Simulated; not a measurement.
# CH4NTe at 6 levels of theory: results, times and hardware

CH4NTe has 7 atoms, and is taken here with a charge of +1 and with spin multiplicity 1. A run at the CCSD(T)/def2-TZVPP level (168 basis functions) finished in 55 s, on 2 threads of an Arm Neoverse V1. Every run below took under a minute.

Neighbour distances: N–Te 2.61 Å, C–Te 1.81 Å, N–H 1.02 Å, C–H 1.08 Å. Single points, run with an electronic-structure code. Settings: def2-TZVPP (168 functions); core potential. Each one ran with 2 threads of an Arm Neoverse V1.

| Method | Energy (hartree) | Correlation energy (hartree) | HOMO–LUMO gap (eV) | Wall time | Notes |
| --- | --- | --- | --- | --- | --- |
| PBE-D4 | −362.86439 | – | – | 1.6 s |  |
| r²SCAN-D4 | −363.02906 | – | – | 3.2 s |  |
| B3LYP-D4 | −363.07950 | – | – | 2.2 s |  |
| PBE0-D4 | −362.87434 | – | 4.61 | 2.0 s |  |
| ωB97M-V | −362.89762 | – | – | 7.0 s |  |
| CCSD(T) | −362.21481 | −0.87757 | – | 55 s | 6 frozen orbitals |

On like hardware and at like settings, r²SCAN-D4 took about 2.0 times as long as PBE-D4, ωB97M-V about 4.5 times and CCSD(T) about 35 times.

The CCSD(T) run was launched with `dft run in.yaml --threads 2 --pin off --events-out ev --progress --plain --max-ram 4352MiB`.

Each time is the wall time of a single run on a shared host, where other jobs can slow it. The program was a development build of December 2026, and later builds may differ in speed. Unless noted, its times include a search for a lower state from other starts. Results belong to these settings; their convergence is not shown here.
